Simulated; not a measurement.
GaSnGeH3O: results and run times by method

GaSnGeH3O has 7 atoms, and is taken here as neutral and with spin multiplicity 1. A run at the r²SCAN-D4/def2-SVP level (119 basis functions) took 2.9 s, on 2 threads of an Arm Neoverse V1. Every run below took under ten seconds.

Neighbour distances include: Ga–Sn 2.73 Å, Ge–O 1.63 Å, Ga–O 2.21 Å, Sn–H 1.82 Å. No bond of normal length joins GaSnGeH2O and H, which come within 2.19 Å. Single points, computed with an electronic-structure code. Each one ran with 2 threads of an Arm Neoverse V1.

Method     Basis                     Energy (hartree)  Wall time  Notes
r²SCAN-D4  def2-SVP (119 functions)  −4292.61176       2.9 s      no search from other starts; core potential
HF         STO-3G (71 functions)     −9991.32668       4.8 s

No ratio is drawn from the two times, since the runs differ in settings.

The r²SCAN-D4/def2-SVP run was launched with:
    dft run input.yaml --threads 2 --pin off --max-ram 4350MiB --events-out events.jsonl --progress --plain --runs-dir runs

Times are wall-clock times, each measured once on a shared host, where other jobs can slow it. The program was a development build of December 2026, and later builds may differ in speed. Unless noted, its times include a search for a lower state from other starts. Results belong to these settings; their convergence is not shown here.
